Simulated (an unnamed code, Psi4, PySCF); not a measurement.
# Timings for InI3: PBE, CCSDT(Q) and more

InI3 (SMILES [I][In]([I])[I]) has 4 atoms, and is taken here as neutral and with spin multiplicity 1. A run at the CCSDT(Q)/STO-3G level (108 basis functions) needed 4.5 min in the unnamed code, on 1 thread of an Arm Neoverse V2.

Neighbour distances: In–I 2.64 Å. Single points, computed with the unnamed code. Hardware for each run: 1 thread of an Arm Neoverse V2.

| Method | Basis | Energy (hartree) | Correlation energy (hartree) | HOMO–LUMO gap (eV) | Wall time | Notes |
| --- | --- | --- | --- | --- | --- | --- |
| PBE | def2-SVP (104 functions) | −1083.36034 | – | 2.90 | 14 s | core potential |
| SVWN5 | def2-SVP (104 functions) | −1081.86597 | – | 2.77 | 8.7 s | core potential |
| r²SCAN | def2-SVP (104 functions) | −1083.81936 | – | 3.33 | 29 s | core potential |
| HF | def2-SVP (104 functions) | −1079.34905 | – | 10.47 | 7.2 s | core potential |
| B3LYP | def2-SVP (104 functions) | −1083.74367 | – | 4.26 | 19 s | core potential |
| HSE06 | def2-SVP (104 functions) | −1083.43644 | – | 4.01 | 20 s | core potential |
| r²SCAN0 | def2-SVP (104 functions) | −1083.71371 | – | 5.02 | 38 s | core potential |
| B2PLYP | def2-SVP (104 functions) | −1082.28120 | – | – | 24 s | 16 frozen orbitals; core potential |
| MP2 | def2-SVP (104 functions) | −1079.77533 | −0.42628 | – | 10 s | 16 frozen orbitals; core potential |
| RPA@PBE | def2-SVP (104 functions) | −1079.96716 | −0.66462 | – | 27 s | 16 frozen orbitals; core potential |
| CCSD(T) | def2-SVP (104 functions) | −1079.81008 | −0.46102 | – | 49 s | 16 frozen orbitals; core potential |
| CCSDT | STO-3G (108 functions) | −26235.25315 | −0.03566 | – | 34 s | 72 frozen orbitals; also forces |
| CCSDT(Q) | STO-3G (108 functions) | −26235.25315 | −0.03565 | – | 4.5 min | 72 frozen orbitals; also forces |

With matching settings and hardware, B2PLYP/def2-SVP took about 1.7 times as long as PBE/def2-SVP, MP2/def2-SVP about 0.74 times and RPA@PBE/def2-SVP about 2.0 times. A ratio under one can come from fewer iterations or a quieter host. No ratio to PBE/def2-SVP is drawn for CCSD(T)/def2-SVP, CCSDT/STO-3G or CCSDT(Q)/STO-3G, since the runs differ in settings. MP2/def2-SVP gives 92 % of the correlation energy of CCSD(T)/def2-SVP.

The geometry is the same as above. Single points, run with Psi4 1.11. Settings: def2-SVP (104 functions); core potential.

| Method | Energy (hartree) | Correlation energy (hartree) | HOMO–LUMO gap (eV) | Hardware | Notes |
| --- | --- | --- | --- | --- | --- |
| PBE | −1083.36034 | – | 2.90 | 1 thread, Intel Xeon Platinum 8259CL (Cascade Lake) |  |
| r²SCAN | −1083.81880 | – | 3.33 | 1 thread, Intel Xeon Platinum 8259CL (Cascade Lake) | also forces |
| HF | −1079.34905 | – | 10.47 | 1 thread, AMD EPYC 7B13 (Zen 3) | also forces |
| PBE0 | −1083.44177 | – | 4.76 | 1 thread, Intel Xeon Platinum 8259CL (Cascade Lake) |  |
| B2PLYP | −1082.28123 | – | – | 1 thread, AMD EPYC 7R43 (Zen 3) | 16 frozen orbitals; density fitting for correlation |
| MP2 | −1079.77533 | −0.42628 | – | 1 thread, AMD EPYC 7B13 (Zen 3) | 16 frozen orbitals |
| MP3 | −1079.79507 | −0.44601 | – | 1 thread, AMD EPYC 7R43 (Zen 3) | 16 frozen orbitals |
| CCSD | −1079.79774 | −0.44869 | – | 1 thread, AMD EPYC 7R43 (Zen 3) | 16 frozen orbitals |

MP2 gives 95 % of the correlation energy of CCSD.

Neighbour distances: In–I 2.64 Å. Single points, run with PySCF 2.14.0. Settings: density fitting; core potential. Each run used 2 threads of an Intel Xeon Platinum 8259CL (Cascade Lake).

| Method | Basis | Energy (hartree) | Correlation energy (hartree) | HOMO–LUMO gap (eV) | Notes |
| --- | --- | --- | --- | --- | --- |
| PBE-D4 | def2-TZVPP (200 functions) | −1083.40576 | – | 2.96 |  |
| r²SCAN-D4 | def2-TZVPP (200 functions) | −1083.85813 | – | 3.40 |  |
| B3LYP-D4 | def2-TZVPP (200 functions) | −1083.79481 | – | 4.31 |  |
| PBE-QIDH | def2-TZVPP (200 functions) | −1082.81741 | – | – | 16 frozen orbitals |
| MP2 | def2-TZVPP (200 functions) | −1081.13433 | −1.75058 | – | 16 frozen orbitals |
| CCSD(T) | def2-SVP (104 functions) | −1079.81001 | −0.46103 | – | 16 frozen orbitals |

The CCSDT(Q)/STO-3G run was launched with `dft run molecule.yaml --threads 1 --pin off --max-ram 3480MiB --events-out events.jsonl --progress --plain --runs-dir runs`.

Times are wall-clock times, each measured once on a host shared with other jobs, which makes it rough. The unnamed code was a development build of December 2026, and later builds may differ in speed. Unless noted, its times include a search for a lower state from other starts. Results belong to these settings; their convergence is not shown here.
